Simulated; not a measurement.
SrCd at 2 levels of theory: results, times and hardware

The system is a crystal of composition SrCd. A relaxation of cell and atoms at the r²SCAN level (4 atoms, 10×10×10 k mesh) took 1.9 min, on 1 thread of an Intel Xeon Platinum 8488C (Sapphire Rapids). Every run below took under five minutes.

Starting cell: 4 atoms, space group Fd-3m, edges of 5.732 Å, angles of 60°, 33.29 Å³ per atom. Relaxations of cell and atoms, run with an electronic-structure code. Settings: a 10×10×10 k mesh; no spin polarisation.

Method  Basis        Relaxed volume (Å³/atom)  Gap (eV)  Wall time  Hardware                                               Notes
PBE     PAW, 420 eV  30.41                     none      18 s       1 thread, AMD EPYC 9R45 (Zen 5)
r²SCAN  PAW, 500 eV  29.24                     none      1.9 min    1 thread, Intel Xeon Platinum 8488C (Sapphire Rapids)  also fields on a grid

No ratio is drawn from the two times, since the runs differ in hardware and settings.

The r²SCAN run was launched with:
    dft run input.yaml --threads 1 --pin off --max-ram 3072MiB --backend cpu --events-out ev --progress --plain --runs-dir out

Times are wall-clock times, each measured once on a shared host, where other jobs can slow it. The times of the program are those of a development build of December 2026. Results belong to these settings; their convergence is not shown here.
